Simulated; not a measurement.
# How long does PBE0 take for C4H6OS?

C4H6OS has 12 atoms, and is taken here with a charge of −1 and with spin multiplicity 2. A run at the PBE0-D3(BJ)-ATM/def2-SVP level (118 basis functions) finished in 2.4 s, on 4 threads of an Arm Neoverse V2.

Neighbour distances: C–S 1.64 Å, C–O 1.33 to 1.42 Å, C–C 1.33 to 1.46 Å, C–H 1.08 to 1.09 Å. Single points, run with an electronic-structure code. Settings: unrestricted. Each one ran with 4 threads of an Arm Neoverse V2.

| Method | Basis | Energy (hartree) | Wall time | Notes |
| --- | --- | --- | --- | --- |
| wPBEh | cc-pVDZ (118 functions) | −630.12418 | 3.5 s | scalar-relativistic; also forces |
| PBE0-D3(BJ)-ATM | def2-SVP (118 functions) | −628.72116 | 2.4 s |  |

No cost ratio is given, since the runs differ in settings.

The PBE0-D3(BJ)-ATM/def2-SVP run was launched with `dft run in.yaml --threads 4 --pin off --events-out ev --progress --plain --max-ram 10444MiB`.

Each time is the wall time of a single run on a shared host, where other jobs can slow it. The times of the program are those of a development build of December 2026. Unless noted, its times include a search for a lower state from other starts. Results belong to these settings; their convergence is not shown here.
